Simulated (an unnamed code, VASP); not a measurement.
What r²SCAN cost for Rh2O3

The system is a crystal of composition Rh2O3. A relaxation of cell and atoms at the r²SCAN+rVV10 level (10 atoms, 8×8×8 k mesh) took 67 s in the unnamed code, on 4 threads of an Arm Neoverse V2.

Starting cell: 10 atoms, space group I4/mmm, edges of 7.290 Å, angles of 145.2°, 145.2° and 50.1°, 12.58 Å³ per atom. Relaxation of cell and atoms, run with the unnamed code. Settings: plane waves to 500 eV with PAW; an 8×8×8 k mesh; no spin polarisation. r²SCAN+rVV10 took 67 s on 4 threads of an Arm Neoverse V2. Result: relaxed volume 12.28 Å³/atom, no gap.

The cell is the same as at the start above. Single point with forces and stress, run with VASP 6.6.1. Settings: plane waves to 600 eV with PAW (O, Rh_pv); a 6×6×6 k mesh; no spin polarisation; PBEsol with 1 MPI rank on an Intel Xeon. Result: no gap, pressure 0.7 GPa, largest force 0.846 eV/Å.

The forces show that the atoms are well away from equilibrium.

The r²SCAN+rVV10 run was launched with:
    dft run input.yaml --threads 4 --pin off --max-ram 4608MiB --backend cpu --events-out ev --progress --plain --runs-dir out

Times are wall-clock times, each measured once on a shared host, where other jobs can slow it. The times of the unnamed code are those of a development build of December 2026. Results belong to these settings; their convergence is not shown here.
